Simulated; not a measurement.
# C10H10Ru at 7 levels of theory: results, times and hardware

C10H10Ru has 21 atoms, and is taken here as neutral and with spin multiplicity 3, which need not be its ground state. A run at the MP2/def2-SVP level (221 basis functions) finished in 12 s, on 4 threads of an Intel Xeon Platinum 8488C (Sapphire Rapids), building on an earlier run. Every run below took under five minutes.

Neighbour distances: Ru–C 2.21 to 2.53 Å, C–C 1.43 to 1.45 Å, C–H 1.10 Å. Single points, computed with an electronic-structure code. Settings: unrestricted; no search from other starts; started from an earlier run. Each run used 4 threads of an Intel Xeon Platinum 8488C (Sapphire Rapids).

| Method | Basis | Energy (hartree) | Correlation energy (hartree) | Wall time | Notes |
| --- | --- | --- | --- | --- | --- |
| PBE-D4 | def2-TZVP (410 functions) | −481.64753 | – | 13 s | core potential |
| r²SCAN-D4 | def2-TZVP (410 functions) | −481.92615 | – | 26 s | core potential |
| HF | STO-3G (87 functions) | −4777.58162 | – | 4.5 s |  |
| PBE0-D4 | def2-TZVP (410 functions) | −481.64386 | – | 48 s | core potential |
| ωB97M-V | def2-TZVP (410 functions) | −481.85179 | – | 3.6 min | core potential |
| B2PLYP | def2-TZVP (410 functions) | −481.61080 | – | 51 s | 10 frozen orbitals; core potential |
| MP2 | def2-SVP (221 functions) | −480.00090 | −1.73817 | 12 s | 10 frozen orbitals; core potential |

No ratio to PBE-D4/def2-TZVP is drawn for the higher levels, because of different settings or a start from an earlier run. ⟨S²⟩ of the unrestricted determinant reaches 2.37, against 2.00 for a pure spin state.

The MP2/def2-SVP run was launched with `dft run in.yaml --threads 4 --pin off --events-out ev --progress --plain --max-ram 9574MiB`.

Each time is the wall time of a single run on a shared host, where other jobs can slow it. The times of the program are those of a development build of December 2026. Results belong to these settings; their convergence is not shown here.
